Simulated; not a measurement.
ScIn15P16 at 3 levels of theory: results, times and hardware

The system is a supercell of composition ScIn15P16 with a charge of −1 per cell. A run at the HSE06 level (32 atoms, 1×1×1 shifted k mesh) finished in 2.1 min, on one NVIDIA H100 GPU and 2 threads of an AMD EPYC 7R13 (Zen 3), building on an earlier run.

Cell: 32 atoms, edges of 10.233 Å, angles of 109.5°, 25.78 Å³ per atom. Single points with forces, run with an electronic-structure code. Settings: a 1×1×1 shifted k mesh; spin-polarised; total moment held. Hardware for each run: one NVIDIA H100 GPU and 2 threads of an AMD EPYC 7R13 (Zen 3).

Method  Basis                         Gap (eV)  Largest force (eV/Å)  Net moment (μB)  Wall time  Notes
PBE     PAW (an earlier set), 550 eV  0.10      0.006                 1.00             4.6 s
r²SCAN  PAW (an earlier set), 500 eV  0.23      0.232                 1.00             11 s
HSE06   PAW (an earlier set), 420 eV  –         0.383                 –                2.1 min    started from an earlier run; also populations, field gradients and analysis of states

No ratio to PBE is drawn for r²SCAN or HSE06, since the runs differ in settings. At one k point in this cell, the results of HSE06 may be off.

Each time is the wall time of a single run on a shared host, where other jobs can slow it. Other jobs may have used the GPU too. The program was a development build of December 2026, and later builds may differ in speed. With spin, its times can include a search for a lower state. Gaps lie between the cell's highest filled and lowest empty level on the k mesh. The 1×1×1 mesh is coarse, and a denser one would cost more. Results belong to these settings; their convergence is not shown here.
